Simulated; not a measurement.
# The cost of calculations on Lu2RuRh

The system is a crystal of composition Lu2RuRh. A relaxation of cell and atoms at the r²SCAN level (4 atoms, 12×12×12 k mesh) finished in 3.7 min, on 1 thread of an Arm Neoverse V2. Every run below took under five minutes.

Starting cell: 4 atoms, space group Fm-3m, edges of 4.742 Å, angles of 60°, 18.85 Å³ per atom. Relaxations of cell and atoms, run with an electronic-structure code. Settings: a 12×12×12 k mesh; no spin polarisation.

| Method | Basis | Relaxed volume (Å³/atom) | Gap (eV) | Wall time | Hardware |
| --- | --- | --- | --- | --- | --- |
| PBE | PAW, 420 eV | 18.73 | none | 89 s | 1 thread, Arm Neoverse V1 |
| r²SCAN | PAW, 500 eV | 18.28 | none | 3.7 min | 1 thread, Arm Neoverse V2 |

No ratio is drawn from the two times, since the runs differ in hardware and settings.

The r²SCAN run was launched with `dft run input.yaml --threads 1 --pin off --max-ram 2560MiB --backend cpu --events-out ev --progress --plain --runs-dir out`.

Each time is the wall time of a single run on a host shared with other jobs, which makes it rough. The program was a development build of December 2026, and later builds may differ in speed. The results hold for the settings shown, and need not be converged.
